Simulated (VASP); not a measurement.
# Timings for Nb: PBEsol and r²SCAN

The system is a crystal of composition Nb. A run at the r²SCAN level (1 atom, 8×8×8 k mesh) needed 36 s in VASP, with 1 MPI rank on an AMD EPYC 9R45 (Zen 5).

Cell: 1 atom, space group I4/mmm, edges of 3.036 Å, angles of 122.4°, 122.4° and 85.8°, 19.00 Å³ per atom. Single points, run with VASP 6.6.1. Settings: an 8×8×8 k mesh; no spin polarisation.
- PBEsol (plane waves to 500 eV with PAW (Nb_sv)): 55 s with 1 MPI rank on an AMD EPYC 7R13 (Zen 3); no gap, pressure −8.8 GPa
- r²SCAN (plane waves to 520 eV with PAW (Nb_sv); also fields on a grid): 36 s with 1 MPI rank on an AMD EPYC 9R45 (Zen 5); no gap, pressure −3.8 GPa

No ratio is drawn from the two times, since the runs differ in hardware and settings. The time of r²SCAN includes a first step with PBE, which took 5.8 s. A busy host probably lengthened the run of PBEsol.

Each step of the r²SCAN run was launched with `mpirun -np 1 vasp_std > vasp.out`.

Each time is the wall time of a single run on a shared host, where other jobs can slow it. The results hold for the settings shown, and need not be converged.
